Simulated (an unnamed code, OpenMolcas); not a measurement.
# GaHClF at 15 levels of theory: results, times and hardware

GaHClF has 4 atoms, and is taken here as neutral and with spin multiplicity 1. A run at the CCSDT(Q)/cc-pVDZ level (64 basis functions) finished in 27 s in the unnamed code, on 1 thread of an Arm Neoverse V1.

Neighbour distances: Ga–Cl 2.12 Å, Ga–F 1.74 Å, Ga–H 1.54 Å. Single points, run with the unnamed code. Settings: cc-pVDZ (64 functions). Each run used 1 thread of an Arm Neoverse V1.

| Method | Energy (hartree) | Correlation energy (hartree) | HOMO–LUMO gap (eV) | Wall time | Notes |
| --- | --- | --- | --- | --- | --- |
| PBE | −2484.97986 | – | 5.57 | 1.2 s |  |
| B97M-V | −2485.03889 | – | – | 4.7 s |  |
| r²SCAN | −2485.47736 | – | – | 3.3 s |  |
| HF | −2482.84157 | – | 13.98 | 0.81 s |  |
| B3LYP | −2485.62309 | – | – | 2.0 s |  |
| HSE06 | −2485.04864 | – | – | 2.3 s |  |
| PBE0 | −2485.06062 | – | 7.81 | 2.1 s |  |
| B2PLYP | −2484.92826 | – | – | 2.9 s | 20 frozen orbitals |
| RPA@PBE | −2483.40257 | −0.60530 | – | 2.4 s | 20 frozen orbitals |
| CCSD(T) | −2483.25466 | −0.41309 | – | 1.5 s | 20 frozen orbitals |
| BCCD(T) | −2483.25484 | −0.41327 | – | 1.7 s | 20 frozen orbitals |
| CCSDT(Q) | −2483.25621 | −0.41463 | – | 27 s | 20 frozen orbitals |

At the same numerical settings on the same kind of machine, RPA@PBE took about 2.0 times as long as PBE, CCSD(T) about 1.2 times and CCSDT(Q) about 23 times. CCSDT(Q) lies 1.55 millihartree below CCSD(T).

Neighbour distances: Ga–Cl 2.12 Å, Ga–F 1.74 Å, Ga–H 1.54 Å. Single points, run with OpenMolcas 26.06. Hardware for each run: 1 thread of an Arm Neoverse V1.

| Method | Basis | Energy (hartree) | Correlation energy (hartree) | HOMO–LUMO gap (eV) | Dipole (D) | Notes |
| --- | --- | --- | --- | --- | --- | --- |
| TPSS | 6-311G** (94 functions) | −2485.60780 | – | 5.87 | 2.07 | also forces |
| HF | def2-SVP (69 functions) | −2482.39350 | – | 14.02 | 2.37 | also forces |
| PBE0 | def2-SVP (69 functions) | −2484.61694 | – | 7.81 | 2.09 | also forces |
| MP2 | 6-31G** (74 functions) | −2483.18551 | −0.62151 | – | – | RICD fitting; Cartesian functions; also forces |
| CISD | def2-SVP (69 functions) | −2482.87021 | −0.47670 | – | – | 15 frozen orbitals |

The CCSDT(Q)/cc-pVDZ run was launched with `dft run in.yaml --threads 1 --pin off --events-out ev --progress --plain --max-ram 2393MiB`.

Each time is the wall time of a single run on a host shared with other jobs, which makes it rough. The times of the unnamed code are those of a development build of December 2026. Unless noted, its times include a search for a lower state from other starts. Results belong to these settings; their convergence is not shown here.
